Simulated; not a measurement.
# The cost of calculations on C4H7F3N2

C4H7F3N2 (SMILES NCC(N)C(F)=C(F)F) has 16 atoms, and is taken here as neutral and with spin multiplicity 1. A run at the r²SCAN-D4/def2-SVP level (161 basis functions) took 2.1 s, on 4 threads of an Arm Neoverse V1. Every run below took under ten seconds.

Neighbour distances include: C–F 1.33 to 1.35 Å, C–N 1.44 to 1.45 Å, C–C 1.33 to 1.56 Å, N–H 1.01 Å. Single points, computed with an electronic-structure code. Each one ran with 4 threads of an Arm Neoverse V1.

| Method | Basis | Energy (hartree) | Wall time | Notes |
| --- | --- | --- | --- | --- |
| r²SCAN-D4 | def2-SVP (161 functions) | −564.91132 | 2.1 s | no search from other starts |
| HF | STO-3G (52 functions) | −555.22942 | 0.24 s |  |

No ratio is drawn from the two times, since the runs differ in settings.

The r²SCAN-D4/def2-SVP run was launched with `dft run input.yaml --threads 4 --pin off --max-ram 7830MiB --events-out events.jsonl --progress --plain --runs-dir runs`.

Times are wall-clock times, each measured once on a host shared with other jobs, which makes it rough. The times of the program are those of a development build of December 2026. Unless noted, its times include a search for a lower state from other starts. Results belong to these settings; their convergence is not shown here.
